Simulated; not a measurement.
# CH3AlFGe: results and run times by method

CH3AlFGe (SMILES [F][AlH2-][CH]=[Ge]) has 7 atoms, and is taken here with a charge of −1 and with spin multiplicity 3, which need not be its ground state. A run at the r²SCAN-D4/def2-SVPD level (129 basis functions) needed 7.2 s, on 2 threads of an AMD EPYC 7R43 (Zen 3). Every run below took under ten seconds.

Neighbour distances include: Ge–C 1.94 Å, Al–F 1.70 Å, Al–C 2.01 Å, Al–H 1.61 to 1.62 Å. Single points, computed with an electronic-structure code. Settings: unrestricted. Each run used 2 threads of an AMD EPYC 7R43 (Zen 3).
- r²SCAN-D4 (def2-SVPD, 129 functions; no search from other starts): 7.2 s; energy −2458.67610 hartree
- HF (STO-3G, 40 functions): 1.2 s; energy −2427.73738 hartree

No ratio is drawn from the two times, since the runs differ in settings.

The r²SCAN-D4/def2-SVPD run was launched with `dft run input.yaml --threads 2 --pin off --max-ram 4350MiB --events-out events.jsonl --progress --plain --runs-dir runs`.

Times are wall-clock times, each measured once on a host shared with other jobs, which makes it rough. The program was a development build of December 2026, and later builds may differ in speed. Unless noted, its times include a search for a lower state from other starts. Results belong to these settings; their convergence is not shown here.
